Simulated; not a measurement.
# What PBE and CCSD(T) cost for H4S2

H4S2 (SMILES S.S) has 6 atoms, and is taken here as neutral and with spin multiplicity 1. A run at the CCSD(T)/def2-TZVPPD level (170 basis functions) finished in 12 s, on 2 threads of an Arm Neoverse V2.

Neighbour distances at the start: S–H 1.34 to 1.35 Å. No bond of normal length joins H2S and H2S, which come within 2.70 Å. Geometry optimisations, computed with an electronic-structure code. Settings: def2-TZVPP (140 functions).

| Method | Energy (hartree) | Correlation energy (hartree) | Dipole (D) | Wall time | Hardware | Notes |
| --- | --- | --- | --- | --- | --- | --- |
| PBE-D4 | −798.46136 | – | 1.41 | 14 s | 2 threads, Intel Xeon Platinum 8259CL (Cascade Lake) |  |
| r²SCAN-D4 | −798.75166 | – | 1.16 | 22 s | 2 threads, Intel Xeon Platinum 8259CL (Cascade Lake) |  |
| B3LYP-D4 | −798.85875 | – | 1.24 | 18 s | 2 threads, Intel Xeon Platinum 8259CL (Cascade Lake) |  |
| B2PLYP | −798.55160 | – | – | 80 s | 2 threads, Intel Xeon Platinum 8259CL (Cascade Lake) | 10 frozen orbitals |
| MP2 | −797.80057 | −0.38464 | – | 60 s | 2 threads, AMD EPYC (Zen 3) | 10 frozen orbitals |

No ratio to PBE-D4 is drawn for the higher levels, because of different hardware or settings or possibly different numbers of steps.

Another geometry was used too. Neighbour distances: S–H 1.34 to 1.35 Å. No bond of normal length joins H2S and H2S, which come within 2.72 Å. Single points, computed with an electronic-structure code. Settings: def2-TZVPPD (170 functions). Hardware for each run: 2 threads of an Arm Neoverse V2.

| Method | Energy (hartree) | Correlation energy (hartree) | Wall time | Notes |
| --- | --- | --- | --- | --- |
| PBE-D4 | −798.46341 | – | 1.1 s |  |
| CCSD(T) | −797.86917 | −0.45290 | 12 s | 10 frozen orbitals |

With matching settings and hardware, CCSD(T) took about 11 times as long as PBE-D4.

The CCSD(T)/def2-TZVPPD run was launched with `dft run in.yaml --threads 2 --pin off --events-out ev --progress --plain --max-ram 5222MiB`.

Times are wall-clock times, each measured once on a shared host, where other jobs can slow it. The times of the program are those of a development build of December 2026. Unless noted, its times include a search for a lower state from other starts. The results hold for the settings shown, and need not be converged.
